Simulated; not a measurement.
# How long does PBE0 take for C3H4BBrN2?

C3H4BBrN2 (SMILES Bn1ccc(Br)n1) has 11 atoms, and is taken here as neutral and with spin multiplicity 3, which need not be its ground state. A run at the PBE0/def2-SVPD level (193 basis functions) finished in 50 s, on 2 threads of an Intel Xeon at 2.5 GHz (Skylake/Cascade Lake). Every run below took under a minute.

Neighbour distances include: C–Br 1.87 Å, N–N 1.38 Å, C–N 1.31 to 1.39 Å, C–C 1.37 to 1.43 Å. Single point, computed with an electronic-structure code. Settings: def2-SVPD (193 functions); unrestricted. PBE0 took 50 s on 2 threads of an Intel Xeon at 2.5 GHz (Skylake/Cascade Lake). Result: energy −2824.01176 hartree.

Another geometry was used too. Neighbour distances include: C–Br 1.87 Å, N–N 1.35 Å, C–N 1.30 to 1.38 Å, C–C 1.36 to 1.42 Å. Single point, run with an electronic-structure code. Settings: def2-SVP (136 functions); unrestricted; no search from other starts. r²SCAN-D4 took 9.9 s on 2 threads of an Intel Xeon at 2.5 GHz (Skylake/Cascade Lake). Result: energy −2824.43816 hartree.

The PBE0/def2-SVPD run was launched with `dft run input.yaml --threads 2 --pin off --max-ram 5220MiB --events-out events.jsonl --progress --plain --runs-dir runs`.

Each time is the wall time of a single run on a shared host, where other jobs can slow it. The program was a development build of December 2026, and later builds may differ in speed. Unless noted, its times include a search for a lower state from other starts. The results hold for the settings shown, and need not be converged.
